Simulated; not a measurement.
# Timings for Be2ZnTe5: PBE and r²SCAN

The system is a crystal of composition Be2ZnTe5. A run at the r²SCAN level (8 atoms, 8×8×4 k mesh) took 2.0 min, on 1 thread of an AMD EPYC 7R43 (Zen 3). Every run below took under five minutes.

Cell: 8 atoms, space group P-4m2, edges of 4.041, 4.041 and 13.822 Å, angles of 90°, 28.21 Å³ per atom. Single points with forces and stress, computed with an electronic-structure code. Settings: no spin polarisation. Each one ran with 1 thread of an AMD EPYC 7R43 (Zen 3).

| Method | Basis | k mesh | Gap (eV) | Pressure (GPa) | Largest force (eV/Å) | Wall time |
| --- | --- | --- | --- | --- | --- | --- |
| PBE | PAW, 420 eV | 6×6×2 | none | 0.1 | 0.018 | 22 s |
| r²SCAN | PAW, 500 eV | 8×8×4 | none | −0.6 | 0.186 | 2.0 min |

No ratio is drawn from the two times, since the runs differ in settings.

The r²SCAN run was launched with `dft run input.yaml --threads 1 --pin off --max-ram 2560MiB --backend cpu --events-out ev --progress --plain --runs-dir out`.

Each time is the wall time of a single run on a host shared with other jobs, which makes it rough. The program was a development build of December 2026, and later builds may differ in speed. Results belong to these settings; their convergence is not shown here.
